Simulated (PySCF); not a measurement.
Timings for NS2O4F2: CAM-B3LYP and PBE0

NS2O4F2 has 9 atoms, and is taken here with a charge of −1 and with spin multiplicity 1. An NMR calculation at the PBE0/pcSseg-1 level (167 basis functions) took 20 s in PySCF, on 1 thread of an Arm Neoverse V2. Every run below took under a minute.

Neighbour distances: S–S 2.51 Å, S–F 1.64 to 1.77 Å, S–O 1.38 to 1.45 Å, N–S 1.58 to 1.59 Å. TDDFT calculation with polarisability, computed with PySCF 2.14.0 (with in-house routines). Settings: def2-SVPD (212 functions); density fitting. CAM-B3LYP (5 singlets and 2 triplets) took 46 s on 1 thread of an Arm Neoverse V2. Result: lowest singlet excitation 6.86 eV, HOMO–LUMO gap 10.58 eV.

The geometry is the same as above. NMR calculation with field gradients, run with PySCF 2.14.0 (with in-house routines). Settings: pcSseg-1 (167 functions); density fitting. PBE0 took 20 s on 1 thread of an Arm Neoverse V2. Result: HOMO–LUMO gap 8.52 eV.

Times are wall-clock times, each measured once on a host shared with other jobs, which makes it rough. The results hold for the settings shown, and need not be converged.
